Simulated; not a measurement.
# CaEuTl2: results and run times by method

The system is a crystal of composition CaEuTl2. A relaxation of cell and atoms at the r²SCAN level (4 atoms, 10×10×10 k mesh) needed 4.0 min, on 1 thread of an Arm Neoverse V1. Every run below took under five minutes.

Starting cell: 4 atoms, space group Fm-3m, edges of 5.539 Å, angles of 60°, 30.03 Å³ per atom. Relaxations of cell and atoms, computed with an electronic-structure code. Further output: populations. Settings: a 10×10×10 k mesh; spin-polarised. Each one ran with 1 thread of an Arm Neoverse V1.
- PBE (plane waves to 420 eV with PAW): 97 s; relaxed volume 30.58 Å³/atom, no gap, net moment 6.98 μB
- r²SCAN (plane waves to 500 eV with PAW): 4.0 min; relaxed volume 29.84 Å³/atom, no gap, net moment 7.00 μB

No ratio is drawn from the two times, since the runs differ in settings.

The r²SCAN run was launched with `dft run input.yaml --threads 1 --pin off --max-ram 2560MiB --backend cpu --events-out ev --progress --plain --runs-dir out`.

Times are wall-clock times, each measured once on a host shared with other jobs, which makes it rough. The times of the program are those of a development build of December 2026. With spin, its times can include a search for a lower state. Some runs may not have reached the lowest state. The results hold for the settings shown, and need not be converged.
